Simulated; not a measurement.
# The cost of calculations on C2H9FSi2

C2H9FSi2 (SMILES FC[SiH2]C[SiH3]) has 14 atoms, and is taken here as neutral and with spin multiplicity 1. A run at the CCSD(T)/def2-TZVPP level (303 basis functions) took 9.2 min, on 4 threads of an AMD EPYC 7B13 (Zen 3).

Neighbour distances: Si–C 1.87 to 1.90 Å, C–F 1.40 Å, Si–H 1.49 Å, C–H 1.10 Å. Single points, run with an electronic-structure code. Hardware for each run: 4 threads of an AMD EPYC 7B13 (Zen 3).

| Method | Basis | Energy (hartree) | Correlation energy (hartree) | HOMO–LUMO gap (eV) | Dipole (D) | Wall time | Notes |
| --- | --- | --- | --- | --- | --- | --- | --- |
| LDA | def2-TZVPP (303 functions) | −756.78964 | – | 6.39 | – | 1.6 s |  |
| revPBE-D4 | def2-TZVPP (303 functions) | −760.39066 | – | 6.56 | – | 2.3 s |  |
| B97M-V | def2-TZVPP (303 functions) | −760.36117 | – | 7.12 | – | 8.5 s |  |
| r²SCAN-D4 | def2-TZVPP (303 functions) | −760.39897 | – | 7.27 | 1.00 | 4.6 s | also forces |
| HSE06-D4 | def2-TZVPP (303 functions) | −760.08618 | – | 8.05 | – | 4.0 s |  |
| LC-ωPBE | def2-TZVPP (303 functions) | −760.26409 | – | 13.67 | – | 3.0 s |  |
| PBE0-D4 | def2-TZVPP (303 functions) | −760.10966 | – | 8.83 | – | 3.6 s |  |
| B2PLYP | def2-TZVPP (303 functions) | −760.16664 | – | – | – | 6.5 s | 13 frozen orbitals |
| MP2 | def2-QZVPP (581 functions) | −759.31833 | −0.91794 | – | – | 28 s | 13 frozen orbitals |
| RPA@PBE | def2-TZVPP (303 functions) | −759.78272 | −1.47561 | – | – | 6.0 s | 13 frozen orbitals |
| CCSD(T) | def2-TZVPP (303 functions) | −759.32177 | −0.94769 | – | – | 9.2 min | 13 frozen orbitals |

With matching settings and hardware, B2PLYP/def2-TZVPP took about 4.2 times as long as LDA/def2-TZVPP, RPA@PBE/def2-TZVPP about 3.9 times and CCSD(T)/def2-TZVPP about 350 times. No ratio to LDA/def2-TZVPP is drawn for r²SCAN-D4/def2-TZVPP or MP2/def2-QZVPP, since the runs differ in settings.

The CCSD(T)/def2-TZVPP run was launched with `dft run in.yaml --threads 4 --pin off --events-out ev --progress --plain --max-ram 10444MiB`.

Times are wall-clock times, each measured once on a host shared with other jobs, which makes it rough. The times of the program are those of a development build of December 2026. Unless noted, its times include a search for a lower state from other starts. Results belong to these settings; their convergence is not shown here.
